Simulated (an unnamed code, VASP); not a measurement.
# What PBE and r²SCAN cost for YAlGeO5

The system is a periodic cell of composition YAlGeO5. A run at the r²SCAN level (32 atoms, 3×3×4 k mesh) needed 2.6 min in the unnamed code, on 1 thread of an Arm Neoverse V2.

Cell: 32 atoms, space group Pbam, edges of 7.327, 8.420 and 5.674 Å, angles of 90°, 10.94 Å³ per atom. Single points with forces, stress, populations and field gradients, run with the unnamed code. Settings: a 3×3×4 k mesh; no spin polarisation. Hardware for each run: 1 thread of an Arm Neoverse V2.
- PBE (plane waves to 420 eV with PAW): 73 s; gap 3.83 eV, pressure −0.5 GPa, largest force 0.090 eV/Å
- r²SCAN (plane waves to 500 eV with PAW; also fields on a grid): 2.6 min; gap 4.46 eV, pressure −6.8 GPa, largest force 0.366 eV/Å

No cost ratio is given, since the runs differ in settings.

The cell is the same as above. Single point with forces, stress and field gradients, run with VASP 6.6.1. Settings: plane waves to 580 eV with PAW (Al, Ge_d, O, Y_sv); a 3×3×4 k mesh; no spin polarisation. r²SCAN result: gap 4.42 eV, pressure −6.6 GPa, largest force 0.308 eV/Å.

The r²SCAN (unnamed code) run was launched with `dft run input.yaml --threads 1 --pin off --max-ram 2560MiB --backend cpu --events-out ev --progress --plain --runs-dir out`.

Times are wall-clock times, each measured once on a shared host, where other jobs can slow it. The unnamed code was a development build of December 2026, and later builds may differ in speed. Gaps are read on the k mesh, which can miss the band edges. Results belong to these settings; their convergence is not shown here.
